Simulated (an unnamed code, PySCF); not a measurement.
What PBE and CCSD(T) cost for Pt3

Pt3 has 3 atoms, and is taken here with a charge of +1 and with spin multiplicity 4, which need not be its ground state. A run at the CCSD(T)/def2-TZVP level (120 basis functions) needed 45 s in the unnamed code, on 4 threads of an AMD EPYC 7R43 (Zen 3), building on an earlier run.

Neighbour distances: Pt–Pt 2.47 to 2.57 Å. Single points, computed with the unnamed code. Settings: def2-TZVP (120 functions); unrestricted; core potential; started from an earlier run. Each run used 4 threads of an AMD EPYC 7R43 (Zen 3).

Method     Energy (hartree)  Correlation energy (hartree)  Wall time  Notes
BLYP-D4    −357.72227        –                             8.0 s      no search from other starts
PBE-D4     −357.88239        –                             6.5 s      no search from other starts
B97M-V     −357.68414        –                             25 s       no search from other starts
r²SCAN-D4  −357.89023        –                             13 s       no search from other starts
LC-ωPBE    −357.72606        –                             10 s       no search from other starts
PBE0-D4    −357.69848        –                             17 s
B2PLYP     −357.15184        –                             13 s       no frozen orbitals; no search from other starts
RPA@PBE    −356.55955        −1.69093                      7.5 s      no frozen orbitals; no search from other starts
CCSD(T)    −356.17571        −1.15809                      45 s       no frozen orbitals; no search from other starts

No ratio to PBE-D4 is drawn for the higher levels, because of different settings or a start from an earlier run. The T1 diagnostic reaches 0.054, so coupled cluster is less dependable here than usual.

Another geometry was used too. Neighbour distances: Pt–Pt 2.46 to 2.55 Å. Single points with forces, run with PySCF 2.14.0. Settings: Pt def2-SVP with ECP60 (96 functions); unrestricted; density fitting; started from an earlier run. Each one ran with 2 threads of an Arm Neoverse V1.

Method     Energy (hartree)
PBE        −357.85208
HF         −354.97915
CAM-B3LYP  −357.52043

No ratio to PBE is drawn for CAM-B3LYP, because of a start from an earlier run.

The CCSD(T)/def2-TZVP run was launched with:
    dft run in.yaml --threads 4 --pin off --events-out ev --progress --plain --max-ram 3916MiB

Each time is the wall time of a single run on a shared host, where other jobs can slow it. The unnamed code was a development build of December 2026, and later builds may differ in speed. Unless noted, its times include a search for a lower state from other starts. Results belong to these settings; their convergence is not shown here.
